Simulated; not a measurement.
Timings for C3H5BN2O2: r²SCAN, CCSD(T) and more

C3H5BN2O2 (SMILES OB(O)c1ncc[nH]1) has 13 atoms, and is taken here as neutral and with spin multiplicity 1. A run at the CCSD(T)/def2-SVP level (137 basis functions) needed 29 s, on 4 threads of an Arm Neoverse V2. Every run below took under a minute.

Neighbour distances include: C–N 1.33 to 1.37 Å, B–O 1.36 Å, C–C 1.39 Å, B–C 1.56 Å. Single points, run with an electronic-structure code. Each one ran with 4 threads of an Arm Neoverse V2.

Method   Basis                       Energy (hartree)  Correlation energy (hartree)  HOMO–LUMO gap (eV)  Dipole (D)  Wall time  Notes
PBE0     def2-SVPD (206 functions)   −401.54551        –                             6.32                2.63        5.1 s      also forces
MP2      def2-TZVPP (318 functions)  −401.55814        −1.44587                      –                   –           8.4 s      8 frozen orbitals
CCSD(T)  def2-SVP (137 functions)    −400.88847        −1.23981                      –                   –           29 s       8 frozen orbitals

No ratio to PBE0/def2-SVPD is drawn for MP2/def2-TZVPP or CCSD(T)/def2-SVP, since the runs differ in settings.

Another geometry was used too. Neighbour distances include: C–N 1.32 to 1.36 Å, B–O 1.35 to 1.36 Å, C–C 1.37 Å, B–C 1.56 Å. Single point, computed with an electronic-structure code. Settings: def2-SVP (137 functions); no search from other starts. r²SCAN-D4 took 1.9 s on 4 threads of an Arm Neoverse V2. Result: energy −401.74789 hartree.

The CCSD(T)/def2-SVP run was launched with:
    dft run input.yaml --threads 4 --pin off --max-ram 7830MiB --events-out events.jsonl --progress --plain --runs-dir runs

Each time is the wall time of a single run on a host shared with other jobs, which makes it rough. The times of the program are those of a development build of December 2026. Unless noted, its times include a search for a lower state from other starts. The results hold for the settings shown, and need not be converged.
